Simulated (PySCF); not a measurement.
# The cost of calculations on C5H6ClN

C5H6ClN (SMILES Cn1cccc1Cl) has 13 atoms, and is taken here as neutral and with spin multiplicity 1. A run at the PBE0/6-311G** level (170 basis functions) took 5.8 s in PySCF, on 1 thread of an Intel Xeon 6975P-C (Granite Rapids). Every run below took under ten seconds.

Neighbour distances: C–Cl 1.71 Å, C–N 1.36 to 1.45 Å, C–C 1.37 to 1.41 Å, C–H 1.08 to 1.09 Å. Single point, computed with PySCF 2.14.0 (with in-house routines). Settings: 6-311G** (170 functions); density fitting; continuum solvent, benzene. PBE0 took 5.8 s on 1 thread of an Intel Xeon 6975P-C (Granite Rapids). Result: energy −708.70309 hartree, HOMO–LUMO gap 6.97 eV, dipole 2.56 D.

The geometry is the same as above. NMR calculation, run with PySCF 2.14.0 (with in-house routines). Settings: pcSseg-1 (156 functions); density fitting; continuum solvent, benzene. KT2 took 9.0 s on 1 thread of an Intel Xeon 6975P-C (Granite Rapids). Result: mean C shielding 90.2 ppm, mean H shielding 26.54 ppm, HOMO–LUMO gap 5.00 eV.

Each time is the wall time of a single run on a host shared with other jobs, which makes it rough. The results hold for the settings shown, and need not be converged.
